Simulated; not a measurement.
CH3K at 2 levels of theory: results, times and hardware

CH3K has 5 atoms, and is taken here as neutral and with spin multiplicity 1. A run at the r²SCAN-D4/def2-SVP level (53 basis functions) finished in 3.0 s, on 1 thread of an Intel Xeon at 2.5 GHz (Skylake/Cascade Lake). Every run below took under ten seconds.

Neighbour distances: K–C 2.77 Å, C–H 1.13 Å. No bond of normal length joins CHK, H and H, which come within 0.79 Å. Single points, run with an electronic-structure code. Each one ran with 1 thread of an Intel Xeon at 2.5 GHz (Skylake/Cascade Lake).

Method     Basis                    Energy (hartree)  Wall time  Notes
r²SCAN-D4  def2-SVP (53 functions)  −639.40956        3.0 s      no search from other starts
HF         STO-3G (21 functions)    −631.93769        0.56 s

No ratio is drawn from the two times, since the runs differ in settings.

The r²SCAN-D4/def2-SVP run was launched with:
    dft run input.yaml --threads 1 --pin off --max-ram 2610MiB --events-out events.jsonl --progress --plain --runs-dir runs

Each time is the wall time of a single run on a host shared with other jobs, which makes it rough. The times of the program are those of a development build of December 2026. Unless noted, its times include a search for a lower state from other starts. Results belong to these settings; their convergence is not shown here.
